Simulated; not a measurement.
# How long does PBE0 take for C3H2MgO?

C3H2MgO (SMILES O=CC#[C][MgH]) has 7 atoms, and is taken here as neutral and with spin multiplicity 3, which need not be its ground state. A run at the PBE0/def2-TZVPD level (204 basis functions) took 18 s, on 1 thread of an Intel Xeon Platinum 8488C (Sapphire Rapids). Every run below took under a minute.

Neighbour distances include: Mg–C 2.06 Å, C–O 1.21 Å, C–C 1.23 to 1.44 Å, Mg–H 1.70 Å. Single point, run with an electronic-structure code. Settings: def2-TZVPD (204 functions); unrestricted. PBE0 took 18 s on 1 thread of an Intel Xeon Platinum 8488C (Sapphire Rapids). Result: energy −390.36454 hartree.

Another geometry was used too. Neighbour distances include: Mg–C 2.07 Å, C–O 1.21 Å, C–C 1.22 to 1.43 Å, Mg–H 1.61 Å. Single point, computed with an electronic-structure code. Settings: def2-SVP (84 functions); unrestricted; no search from other starts. r²SCAN-D4 took 3.3 s on 1 thread of an Intel Xeon Platinum 8488C (Sapphire Rapids). Result: energy −390.27166 hartree.

The PBE0/def2-TZVPD run was launched with `dft run input.yaml --threads 1 --pin off --max-ram 2610MiB --events-out events.jsonl --progress --plain --runs-dir runs`.

Times are wall-clock times, each measured once on a shared host, where other jobs can slow it. The program was a development build of December 2026, and later builds may differ in speed. Unless noted, its times include a search for a lower state from other starts. The results hold for the settings shown, and need not be converged.
